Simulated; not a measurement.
# The cost of calculations on CH4KO

CH4KO has 7 atoms, and is taken here with a charge of +1 and with spin multiplicity 1. A run at the CCSD(T)/def2-TZVPPD level (181 basis functions) finished in 29 s, on 2 threads of an Arm Neoverse V2. Every run below took under a minute.

Neighbour distances: K–O 2.61 Å, C–O 1.43 Å, O–H 0.96 Å, C–H 1.09 Å. Single points, computed with an electronic-structure code. Each one ran with 2 threads of an Arm Neoverse V2.

| Method | Basis | Energy (hartree) | Correlation energy (hartree) | HOMO–LUMO gap (eV) | Wall time | Notes |
| --- | --- | --- | --- | --- | --- | --- |
| BLYP-D4 | def2-TZVPPD (181 functions) | −715.51573 | – | – | 2.1 s |  |
| PBE-D4 | def2-TZVPPD (181 functions) | −715.19319 | – | – | 1.8 s |  |
| B97M-V | def2-TZVPPD (181 functions) | −715.37328 | – | – | 10 s |  |
| r²SCAN-D4 | def2-TZVPPD (181 functions) | −715.45168 | – | – | 3.6 s |  |
| HF | STO-3G (27 functions) | −706.60898 | – | – | 0.10 s |  |
| HSE06-D4 | def2-TZVPPD (181 functions) | −715.23652 | – | – | 2.4 s |  |
| PBE0-D4 | def2-TZVPPD (181 functions) | −715.25095 | – | 7.77 | 2.1 s |  |
| ωB97M-V | def2-TZVPPD (181 functions) | −715.47414 | – | – | 9.5 s |  |
| B2PLYP | def2-TZVPPD (181 functions) | −715.31594 | – | – | 4.1 s | 7 frozen orbitals |
| MP2 | def2-QZVPPD (331 functions) | −714.80693 | −0.66037 | – | 9.0 s | 7 frozen orbitals |
| CCSD(T) | def2-TZVPPD (181 functions) | −714.75936 | −0.62929 | – | 29 s | 7 frozen orbitals |

On like hardware and at like settings, ωB97M-V/def2-TZVPPD took about 5.4 times as long as PBE-D4/def2-TZVPPD, B2PLYP/def2-TZVPPD about 2.3 times and CCSD(T)/def2-TZVPPD about 17 times. No ratio to PBE-D4/def2-TZVPPD is drawn for MP2/def2-QZVPPD, since the runs differ in settings.

The CCSD(T)/def2-TZVPPD run was launched with `dft run in.yaml --threads 2 --pin off --events-out ev --progress --plain --max-ram 5222MiB`.

Times are wall-clock times, each measured once on a host shared with other jobs, which makes it rough. The times of the program are those of a development build of December 2026. Unless noted, its times include a search for a lower state from other starts. The results hold for the settings shown, and need not be converged.
